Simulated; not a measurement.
# Timings for C5H5FO3: r²SCAN, CCSD(T) and more

C5H5FO3 (SMILES C=C(F)OC(O)=CC=O) has 14 atoms, and is taken here as neutral and with spin multiplicity 1. A run at the CCSD(T)/def2-SVP level (151 basis functions) took 1.9 min, on 2 threads of an Arm Neoverse V2.

Neighbour distances include: C–F 1.33 Å, C–O 1.21 to 1.36 Å, C–C 1.33 to 1.46 Å, O–H 0.97 Å. Single points, run with an electronic-structure code. Each one ran with 2 threads of an Arm Neoverse V2.

| Method | Basis | Energy (hartree) | Correlation energy (hartree) | Wall time | Notes |
| --- | --- | --- | --- | --- | --- |
| MP2 | def2-TZVPP (349 functions) | −518.15383 | −1.72197 | 21 s | 9 frozen orbitals |
| CCSD(T) | def2-SVP (151 functions) | −517.27537 | −1.46013 | 1.9 min | 9 frozen orbitals |

No ratio is drawn from the two times, since the runs differ in settings.

Another geometry was used too. Neighbour distances include: C–F 1.35 Å, C–O 1.23 to 1.35 Å, C–C 1.32 to 1.42 Å, O–H 1.03 Å. Single point, run with an electronic-structure code. Settings: def2-SVP (151 functions); no search from other starts. r²SCAN-D4 took 3.6 s on 2 threads of an Arm Neoverse V2. Result: energy −518.36630 hartree, HOMO–LUMO gap 4.11 eV.

The CCSD(T)/def2-SVP run was launched with `dft run input.yaml --threads 2 --pin off --max-ram 5220MiB --events-out events.jsonl --progress --plain --runs-dir runs`.

Each time is the wall time of a single run on a shared host, where other jobs can slow it. The times of the program are those of a development build of December 2026. Unless noted, its times include a search for a lower state from other starts. The results hold for the settings shown, and need not be converged.
